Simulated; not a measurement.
# What PBE and PBE0 cost for C3H4OS

C3H4OS (SMILES C#COCS) has 9 atoms, and is taken here as neutral and with spin multiplicity 1. A geometry optimisation at the PBE0-D4/def2-SVPD level (142 basis functions) took 60 s, on 1 thread of an Arm Neoverse V1.

Neighbour distances at the start include: C–S 1.80 Å, C–O 1.30 to 1.46 Å, C–C 1.22 Å, S–H 1.36 Å. Geometry optimisations, run with an electronic-structure code. Settings: def2-SVPD (142 functions). Each one ran with 1 thread of an Arm Neoverse V1.
- PBE-D4: 29 s; energy −589.38902 hartree, dipole 1.62 D
- PBE0-D4: 60 s; energy −589.42464 hartree, dipole 1.60 D

No ratio is drawn from the two times, because of possibly different numbers of steps.

The PBE0-D4 run was launched with `dft run input.yaml --threads 1 --pin off --max-ram 2560MiB --backend cpu --events-out ev --progress --plain --runs-dir out`.

Times are wall-clock times, each measured once on a host shared with other jobs, which makes it rough. The times of the program are those of a development build of December 2026. Unless noted, its times include a search for a lower state from other starts. The results hold for the settings shown, and need not be converged.
